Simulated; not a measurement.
# How long does r²SCAN take for Ti3Ir?

The system is a crystal of composition Ti3Ir. A relaxation of cell and atoms at the r²SCAN level (8 atoms, 8×8×8 k mesh) took 2.9 min, on 1 thread of an Arm Neoverse V1. Every run below took under five minutes.

Starting cell: 8 atoms, space group Pm-3n, edges of 5.000 Å, angles of 90°, 15.62 Å³ per atom. Relaxations of cell and atoms, run with an electronic-structure code. Settings: an 8×8×8 k mesh; no spin polarisation. Each run used 1 thread of an Arm Neoverse V1.

| Method | Basis | Relaxed volume (Å³/atom) | Gap (eV) | Wall time |
| --- | --- | --- | --- | --- |
| PBE | PAW, 420 eV | 15.78 | none | 87 s |
| r²SCAN | PAW, 500 eV | 15.58 | none | 2.9 min |

No cost ratio is given, since the runs differ in settings.

The r²SCAN run was launched with `dft run input.yaml --threads 1 --pin off --max-ram 2560MiB --backend cpu --events-out ev --progress --plain --runs-dir out`.

Each time is the wall time of a single run on a shared host, where other jobs can slow it. The program was a development build of December 2026, and later builds may differ in speed. Results belong to these settings; their convergence is not shown here.
